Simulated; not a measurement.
# BeCd35S36: results and run times by method

The system is a supercell of composition BeCd35S36 with a charge of +1 per cell. A run at the HSE06 level (72 atoms, 1×1×1 shifted k mesh) finished in 2.0 min, on one NVIDIA H100 GPU and 4 threads of an AMD EPYC 7R13 (Zen 3), building on an earlier run. Every run below took under five minutes.

Cell: 72 atoms, edges of 12.492, 12.492 and 13.535 Å, angles of 90°, 90° and 120°, 25.40 Å³ per atom. Single points with forces, run with an electronic-structure code. Settings: spin-polarised; total moment held. Each run used one NVIDIA H100 GPU and 4 threads of an AMD EPYC 7R13 (Zen 3).

| Method | Basis | k mesh | Gap (eV) | Largest force (eV/Å) | Net moment (μB) | Wall time | Notes |
| --- | --- | --- | --- | --- | --- | --- | --- |
| PBE | PAW (an earlier set), 420 eV | 2×2×2 shifted | none | 0.052 | 1.00 | 42 s | started from an earlier run; also populations, field gradients and analysis of states |
| r²SCAN | PAW (an earlier set), 500 eV | 1×1×1 shifted | 0.06 | 0.102 | 1.00 | 9.4 s |  |
| HSE06 | PAW (an earlier set), 420 eV | 1×1×1 shifted | – | 0.087 | – | 2.0 min | started from an earlier run; also populations, field gradients and analysis of states |

No ratio to PBE is drawn for r²SCAN or HSE06, since the runs differ in settings. At one k point in this cell, the results of HSE06 may be off.

Each time is the wall time of a single run on a host shared with other jobs, which makes it rough. Other jobs may have used the GPU too. The program was a development build of December 2026, and later builds may differ in speed. With spin, its times can include a search for a lower state. Gaps lie between the cell's highest filled and lowest empty level on the k mesh. Results belong to these settings; their convergence is not shown here.
